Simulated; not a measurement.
# Timings for SnH2S2: r²SCAN and PBE0

SnH2S2 (SMILES [SH][Sn][SH]) has 5 atoms, and is taken here as neutral and with spin multiplicity 3, which need not be its ground state. A run at the PBE0/def2-TZVPD level (166 basis functions) finished in 6.6 s, on 2 threads of an Intel Xeon Platinum 8488C (Sapphire Rapids).

Neighbour distances: Sn–S 2.45 to 2.46 Å, S–H 1.35 Å. Single point, run with an electronic-structure code. Settings: def2-TZVPD (166 functions); unrestricted; core potential. PBE0 took 6.6 s on 2 threads of an Intel Xeon Platinum 8488C (Sapphire Rapids). Result: energy −1011.62118 hartree.

Another geometry was used too. Neighbour distances: Sn–S 2.44 to 2.45 Å, S–H 1.32 Å. Single point, computed with an electronic-structure code. Settings: def2-SVP (72 functions); unrestricted; no search from other starts; core potential. r²SCAN-D4 took 1.4 s on 2 threads of an Intel Xeon Platinum 8488C (Sapphire Rapids). Result: energy −1011.63706 hartree.

The PBE0/def2-TZVPD run was launched with `dft run input.yaml --threads 2 --pin off --max-ram 5220MiB --events-out events.jsonl --progress --plain --runs-dir runs`.

Times are wall-clock times, each measured once on a shared host, where other jobs can slow it. The program was a development build of December 2026, and later builds may differ in speed. Unless noted, its times include a search for a lower state from other starts. The results hold for the settings shown, and need not be converged.
